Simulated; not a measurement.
# How long does r²SCAN take for MgBNH4?

MgBNH4 has 7 atoms, and is taken here as neutral and with spin multiplicity 1. A run at the r²SCAN-D4/def2-SVP level (66 basis functions) needed 3.0 s, on 1 thread of an Intel Xeon at 2.5 GHz (Skylake/Cascade Lake). Every run below took under ten seconds.

Neighbour distances: Mg–B 2.12 Å, B–N 1.47 Å, N–H 1.01 Å, B–H 1.20 Å. Single points, run with an electronic-structure code. Hardware for each run: 1 thread of an Intel Xeon at 2.5 GHz (Skylake/Cascade Lake).

| Method | Basis | Energy (hartree) | Wall time | Notes |
| --- | --- | --- | --- | --- |
| r²SCAN-D4 | def2-SVP (66 functions) | −281.85393 | 3.0 s | no search from other starts |
| HF | STO-3G (23 functions) | −277.49350 | 0.31 s |  |

No ratio is drawn from the two times, since the runs differ in settings.

The r²SCAN-D4/def2-SVP run was launched with `dft run input.yaml --threads 1 --pin off --max-ram 2610MiB --events-out events.jsonl --progress --plain --runs-dir runs`.

Each time is the wall time of a single run on a shared host, where other jobs can slow it. The program was a development build of December 2026, and later builds may differ in speed. Unless noted, its times include a search for a lower state from other starts. Results belong to these settings; their convergence is not shown here.
